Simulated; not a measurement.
# What HF and BHLYP cost for TaH2OCl2F3

TaH2OCl2F3 has 9 atoms, and is taken here as neutral and with spin multiplicity 1. A geometry optimisation at the BHLYP-D4/def2-SVP level (134 basis functions) needed 60 s, on 4 threads of an Arm Neoverse V1. Every run below took under five minutes.

Neighbour distances at the start: Ta–Cl 2.33 to 2.43 Å, Ta–F 1.83 to 1.87 Å, O–H 0.96 to 0.98 Å. No bond of normal length joins TaCl2F3 and H2O, which come within 2.57 Å. Geometry optimisation, run with an electronic-structure code. Settings: def2-SVP (134 functions); core potential. BHLYP-D4 took 60 s on 4 threads of an Arm Neoverse V1. Result: energy −1352.88296 hartree, dipole 5.21 D.

Neighbour distances at the start: Ta–Cl 2.31 to 2.43 Å, Ta–F 1.83 to 1.87 Å, O–H 0.95 to 0.97 Å. No bond of normal length joins TaCl2F3 and H2O, which come within 2.58 Å. Geometry optimisation, computed with an electronic-structure code. Settings: def2-SVP (134 functions); core potential. HF took 23 s on 2 threads of an Intel Xeon 6975P-C (Granite Rapids). Result: energy −1349.48118 hartree, dipole 5.38 D.

The BHLYP-D4 run was launched with `dft run input.yaml --threads 4 --pin off --max-ram 5120MiB --backend cpu --events-out ev --progress --plain --runs-dir out`.

Each time is the wall time of a single run on a host shared with other jobs, which makes it rough. The program was a development build of December 2026, and later builds may differ in speed. Unless noted, its times include a search for a lower state from other starts. Results belong to these settings; their convergence is not shown here.
